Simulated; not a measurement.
# Ga64P63 at 2 levels of theory: results, times and hardware

The system is a supercell of composition Ga64P63 with a charge of +3 per cell. A run at the HSE06 level (127 atoms, 1×1×1 shifted k mesh) needed 90 s, on one NVIDIA H100 GPU and 4 threads of an AMD EPYC 7R13 (Zen 3).

Cell: 127 atoms, edges of 15.420 Å, angles of 60°, 20.41 Å³ per atom. Single points with forces, run with an electronic-structure code. Settings: a 1×1×1 shifted k mesh; no spin polarisation. Each run used one NVIDIA H100 GPU and 4 threads of an AMD EPYC 7R13 (Zen 3).

| Method | Basis | Gap (eV) | Largest force (eV/Å) | Wall time |
| --- | --- | --- | --- | --- |
| r²SCAN | PAW (an earlier set), 500 eV | 0.99 | 0.271 | 7.0 s |
| HSE06 | PAW (an earlier set), 420 eV | 1.43 | 0.177 | 90 s |

No ratio is drawn from the two times, since the runs differ in settings.

Times are wall-clock times, each measured once on a host shared with other jobs, which makes it rough. Other jobs may have used the GPU too. The times of the program are those of a development build of December 2026. Gaps lie between the cell's highest filled and lowest empty level on the k mesh. Results belong to these settings; their convergence is not shown here.
